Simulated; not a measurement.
# HfTe2: results and run times by method

The system is a crystal of composition HfTe2. A run at the HSE06 level (6 atoms, 6×6×2 k mesh) finished in 1.8 min, on one NVIDIA H100 GPU and 2 threads of an AMD EPYC 7R13 (Zen 3). Every run below took under five minutes.

Cell: 6 atoms, space group P6_3/mmc, edges of 3.902, 3.902 and 14.116 Å, angles of 90°, 90° and 120°, 31.02 Å³ per atom. Single points with forces and stress, computed with an electronic-structure code. Settings: no spin polarisation.

| Method | Basis | k mesh | Gap (eV) | Pressure (GPa) | Largest force (eV/Å) | Wall time | Hardware | Notes |
| --- | --- | --- | --- | --- | --- | --- | --- | --- |
| PBE | PAW, 420 eV | 6×6×2 | none | 1.2 | 0.136 | 6.7 s | 4 threads, Arm Neoverse N1 | also fields on a grid |
| r²SCAN | PAW, 500 eV | 12×12×2 | none | 1.0 | 0.023 | 23 s | 2 threads, AMD EPYC 7R13 (Zen 3) | also bands on a path |
| HSE06 | PAW, 420 eV | 6×6×2 | 0.01 | 0.8 | 0.053 | 1.8 min | 1 × NVIDIA H100 + 2 threads, AMD EPYC 7R13 (Zen 3) | also bands on a path |
| PBE0 | PAW, 420 eV | 6×6×2 | 0.63 | 0.9 | 0.053 | 63 s | 1 × NVIDIA H100 + 2 threads, AMD EPYC 7R13 (Zen 3) |  |

No ratio to PBE is drawn for r²SCAN, HSE06 or PBE0, since the runs differ in hardware and settings. PBE0 gives a gap of 0.63 eV where PBE gives none.

Starting cell: 6 atoms, space group P6_3/mmc, edges of 3.870, 3.870 and 13.523 Å, angles of 90°, 90° and 120°, 29.23 Å³ per atom. Relaxations of cell and atoms, computed with an electronic-structure code. Settings: a 12×12×2 k mesh; no spin polarisation. Each run used 2 threads of an AMD EPYC 7R13 (Zen 3).

| Method | Basis | Relaxed volume (Å³/atom) | Gap (eV) | Wall time |
| --- | --- | --- | --- | --- |
| PBE-D4 | PAW, 420 eV | 29.67 | none | 48 s |
| r²SCAN+rVV10 | PAW, 500 eV | 31.02 | none | 2.4 min |

No cost ratio is given, since the runs differ in settings.

The r²SCAN+rVV10 run was launched with `dft run input.yaml --threads 2 --pin off --max-ram 20275MiB --backend cpu --events-out ev --progress --plain --runs-dir out`.

Times are wall-clock times, each measured once on a host shared with other jobs, which makes it rough. Other jobs may have used the GPU too. The times of the program are those of a development build of December 2026. Gaps are read on the k mesh, which can miss the band edges. Results belong to these settings; their convergence is not shown here.
